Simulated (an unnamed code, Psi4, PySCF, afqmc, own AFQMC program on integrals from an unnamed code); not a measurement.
The cost of calculations on BOF

BOF (SMILES O=BF) has 3 atoms, and is taken here as neutral and with spin multiplicity 1.

Neighbour distances: B–F 1.28 Å, B–O 1.21 Å. Single points, run with the unnamed code.

Method          Basis                   Energy (hartree)  Correlation energy (hartree)  HOMO–LUMO gap (eV)  Wall time  Hardware                                               Notes
PBE             cc-pVTZ (90 functions)  −199.87147        –                             7.58                2.4 s      1 thread, Arm Neoverse V2
SVWN5           cc-pVTZ (90 functions)  −198.65005        –                             7.64                1.7 s      1 thread, Arm Neoverse V2
r²SCAN          cc-pVTZ (90 functions)  −199.98837        –                             8.48                4.2 s      1 thread, Arm Neoverse V2
HF              cc-pVTZ (90 functions)  −199.15555        –                             17.21               1.2 s      1 thread, Arm Neoverse V2
B3LYP           cc-pVTZ (90 functions)  −200.08701        –                             9.49                2.7 s      1 thread, Arm Neoverse V2
HSE06           cc-pVTZ (90 functions)  −199.86025        –                             9.37                2.7 s      1 thread, Arm Neoverse V2
PBE0            cc-pVTZ (90 functions)  −199.86882        –                             10.16               2.4 s      1 thread, Arm Neoverse V2
PBE-QIDH        cc-pVTZ (90 functions)  −199.84474        –                             –                   3.9 s      1 thread, Arm Neoverse V2                              3 frozen orbitals
MP2             cc-pVTZ (90 functions)  −199.72611        −0.57056                      –                   1.4 s      1 thread, Arm Neoverse V2                              3 frozen orbitals
RPA@PBE         cc-pVTZ (90 functions)  −199.97209        −0.85026                      –                   4.2 s      1 thread, Arm Neoverse V2                              3 frozen orbitals
SC-NEVPT2(8,8)  cc-pVDZ (42 functions)  −199.51100        –                             –                   7.5 s      1 thread, Arm Neoverse V2
CCSD(T)         cc-pVTZ (90 functions)  −199.74385        −0.58830                      –                   6.3 s      1 thread, Arm Neoverse V2                              3 frozen orbitals
CCSDT           STO-3G (15 functions)   −196.48417        −0.15633                      –                   0.22 s     1 thread, Intel Xeon Platinum 8488C (Sapphire Rapids)  3 frozen orbitals
CCSDT(Q)        pcseg-0 (27 functions)  −198.93696        −0.31599                      –                   17 s       1 thread, Arm Neoverse V2                              3 frozen orbitals; scalar-relativistic; also forces
CCSDTQ          STO-3G (15 functions)   −196.48380        −0.15596                      –                   8.4 s      1 thread, Intel Xeon Platinum 8488C (Sapphire Rapids)  3 frozen orbitals
full CI         STO-3G (15 functions)   −196.48372        –                             –                   0.57 s     1 thread, Intel Xeon Platinum 8488C (Sapphire Rapids)  3 frozen orbitals

At the same numerical settings on the same kind of machine, PBE-QIDH/cc-pVTZ took about 1.7 times as long as PBE/cc-pVTZ, MP2/cc-pVTZ about 0.61 times and RPA@PBE/cc-pVTZ about 1.8 times. A ratio under one can come from fewer iterations or a quieter host. No ratio to PBE/cc-pVTZ is drawn for some of the others, because of different hardware or settings or possibly different loads on the hosts. MP2/cc-pVTZ gives 97 % of the correlation energy of CCSD(T)/cc-pVTZ.

Neighbour distances: B–F 1.28 Å, B–O 1.21 Å. Single point, run with afqmc (an in-house AFQMC program). Settings: def2-TZVP (93 functions); 16 correlated electrons; integrals made beforehand. AFQMC/CISD (phaseless, with the CISD trial state; statistical error 0.27 millihartree) result: energy −199.75162 hartree.

Neighbour distances: B–F 1.28 Å, B–O 1.21 Å. Single points, run with Psi4 1.11. Settings: cc-pVTZ (90 functions).

Method      Energy (hartree)  Correlation energy (hartree)  HOMO–LUMO gap (eV)  Dipole (D)  Notes
PBE         −199.87147        –                             7.58                2.02
r²SCAN      −199.98837        –                             8.48                2.11
HF          −199.15555        –                             17.21               2.39        also forces
PBE0        −199.86882        –                             10.16               2.11        also forces
DSD-PBEP86  −199.79803        –                             –                   –           3 frozen orbitals; density fitting for correlation
MP2         −199.72611        −0.57056                      –                   –           3 frozen orbitals
MP3         −199.71544        −0.55989                      –                   –           3 frozen orbitals
CCSD(T)     −199.74385        −0.58830                      –                   –           3 frozen orbitals

MP2 gives 97 % of the correlation energy of CCSD(T).

The geometry is the same as just above. Single points, run with PySCF 2.14.0. Settings: STO-3G (15 functions).

Method   Energy (hartree)  Correlation energy (hartree)  HOMO–LUMO gap (eV)  Dipole (D)  Notes
PBE      −196.99113        –                             9.23                1.57
r²SCAN   −197.13635        –                             10.01               1.59
HF       −196.32784        –                             21.25               1.52
PBE0     −197.01414        –                             12.18               1.53
B2PLYP   −196.96301        –                             –                   –           3 frozen orbitals
MP2      −196.46695        −0.13911                      –                   –           3 frozen orbitals
CISD     −196.46614        −0.13830                      –                   –           3 frozen orbitals
CCSD(T)  −196.48334        −0.15550                      –                   –           3 frozen orbitals
CCSDTQ   −196.48380        −0.15596                      –                   –           3 frozen orbitals

CCSDTQ lies 0.46 millihartree below CCSD(T).

The AFQMC/CISD/def2-TZVP run was launched with:
    afqmc ham --method phaseless --trial cisd --walkers 4000 --populations 20 --least-time 60 --time-step 0.005 --steps-per-block 50 --equilibration-blocks 28 --max-blocks 4000 --target-error 0.00024 --factor-cut 1e-05 --seed 861 --release-times 0.24,0.51,0.99,1.5 --release-step 0.03 --release-every 4 --taylor-order 6

Each time is the wall time of a single run on a host shared with other jobs, which makes it rough. The unnamed code was a development build of December 2026, and later builds may differ in speed. Unless noted, its times include a search for a lower state from other starts. Results belong to these settings; their convergence is not shown here.
